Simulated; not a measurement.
Mg32PS31: results and run times by method

The system is a supercell of composition Mg32PS31 with a charge of +1 per cell. A run at the HSE06 level (64 atoms, 1×1×1 shifted k mesh) finished in 45 s, on one NVIDIA GB300 GPU and 8 threads of an Arm Neoverse V2. Every run below took under a minute.

Cell: 64 atoms, edges of 10.364 Å, angles of 90°, 17.39 Å³ per atom. Single point with forces, populations and analysis of states, run with an electronic-structure code. Settings: plane waves to 420 eV with PAW; a 1×1×1 shifted k mesh; spin-polarised; symmetry off. HSE06 took 45 s on one NVIDIA GB300 GPU and 8 threads of an Arm Neoverse V2. Result: largest force 0.247 eV/Å.

At one k point in this cell, the results of HSE06 may be off.

Starting cell: 64 atoms, edges of 10.364 Å, angles of 90°, 17.39 Å³ per atom. Its atoms' positions may differ from those above. Relaxation of the atoms, run with an electronic-structure code. Further output: populations. Settings: plane waves to 420 eV with PAW; a 1×1×1 shifted k mesh; spin-polarised; symmetry off. PBEsol took 8.2 s on one NVIDIA GB300 GPU and 8 threads of an Arm Neoverse V2. Result: gap 0.45 eV, net moment 2.00 μB.

The HSE06 run was launched with:
    dft run in.yaml --threads 8 --pin off --max-ram 118750MiB --runs-dir r --events-out ev --progress --plain --backend cuda --devices 0,

Times are wall-clock times, each measured once on a shared host, where other jobs can slow it. Other jobs may have used the GPU too. The program was a development build of December 2026, and later builds may differ in speed. With spin, its times can include a search for a lower state. Gaps lie between the cell's highest filled and lowest empty level on the k mesh. Results belong to these settings; their convergence is not shown here.
